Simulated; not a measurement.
# How long does r²SCAN take for LiAlGeNH7?

LiAlGeNH7 has 11 atoms, and is taken here as neutral and with spin multiplicity 1. A run at the r²SCAN-D4/def2-SVP level (108 basis functions) finished in 2.5 s, on 2 threads of an Arm Neoverse V1. Every run below took under ten seconds.

Neighbour distances include: Al–Ge 2.91 Å, Li–Ge 2.78 Å, Al–N 1.85 Å, Li–Al 2.71 Å. Single points, computed with an electronic-structure code. Hardware for each run: 2 threads of an Arm Neoverse V1.
- r²SCAN-D4 (def2-SVP, 108 functions; no search from other starts): 2.5 s; energy −2385.46981 hartree
- HF (STO-3G, 44 functions): 0.22 s; energy −2355.89277 hartree

No ratio is drawn from the two times, since the runs differ in settings.

The r²SCAN-D4/def2-SVP run was launched with `dft run input.yaml --threads 2 --pin off --max-ram 4350MiB --events-out events.jsonl --progress --plain --runs-dir runs`.

Times are wall-clock times, each measured once on a shared host, where other jobs can slow it. The times of the program are those of a development build of December 2026. Unless noted, its times include a search for a lower state from other starts. Results belong to these settings; their convergence is not shown here.
